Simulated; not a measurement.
# Timings for HoC: PBE and r²SCAN

The system is a crystal of composition HoC. A run at the r²SCAN level (2 atoms, 12×12×12 k mesh) needed 12 min, on 2 threads of an Arm Neoverse N1.

Cell: 2 atoms, space group Fm-3m, edges of 3.537 Å, angles of 60°, 15.64 Å³ per atom. Single points with forces, stress and populations, computed with an electronic-structure code. Settings: a 12×12×12 k mesh; spin-polarised.

| Method | Basis | Gap (eV) | Pressure (GPa) | Net moment (μB) | Wall time | Hardware |
| --- | --- | --- | --- | --- | --- | --- |
| PBE | PAW, 420 eV | none | 0.1 | 3.80 | 53 s | 2 threads, Arm Neoverse V1 |
| r²SCAN | PAW, 500 eV | none | −0.1 | 3.87 | 12 min | 2 threads, Arm Neoverse N1 |

No cost ratio is given, since the runs differ in hardware and settings.

The r²SCAN run was launched with `dft run input.yaml --threads 2 --pin off --max-ram 2662MiB --backend cpu --events-out ev --progress --plain --runs-dir out`.

Times are wall-clock times, each measured once on a shared host, where other jobs can slow it. The times of the program are those of a development build of December 2026. With spin, its times can include a search for a lower state. Some runs may not have reached the lowest state. The results hold for the settings shown, and need not be converged.
